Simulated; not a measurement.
How long does r²SCAN take for Rb2PdBr6?

The system is a periodic cell of composition Rb2PdBr6. A relaxation of cell and atoms at the r²SCAN+rVV10 level (9 atoms, 6×6×4 k mesh) finished in 2.0 min, on 4 threads of an AMD EPYC 9R45 (Zen 5). Every run below took under five minutes.

Starting cell: 9 atoms, edges of 7.836, 7.836 and 9.722 Å, angles of 104.1°, 104.1° and 29.6°, 31.74 Å³ per atom. Relaxation of cell and atoms, run with an electronic-structure code. Settings: plane waves to 500 eV with PAW; a 6×6×4 k mesh; no spin polarisation. r²SCAN+rVV10 took 2.0 min on 4 threads of an AMD EPYC 9R45 (Zen 5). Result: relaxed volume 32.23 Å³/atom, gap 0.69 eV.

Starting cell: 9 atoms, space group C2, edges of 7.049, 7.049 and 9.338 Å, angles of 109.8°, 109.8° and 41.7°, 31.98 Å³ per atom. Relaxation of cell and atoms, computed with an electronic-structure code. Further output: fields on a grid. Settings: plane waves to 420 eV with PAW; a 4×4×4 k mesh; no spin polarisation. PBEsol took 2.4 min on 4 threads of an AMD EPYC 9R45 (Zen 5). Result: relaxed volume 31.74 Å³/atom, gap 0.64 eV.

The r²SCAN+rVV10 run was launched with:
    dft run input.yaml --threads 4 --pin off --max-ram 4608MiB --backend cpu --events-out ev --progress --plain --runs-dir out

Times are wall-clock times, each measured once on a shared host, where other jobs can slow it. The times of the program are those of a development build of December 2026. Gaps are read on the k mesh, which can miss the band edges. Results belong to these settings; their convergence is not shown here.
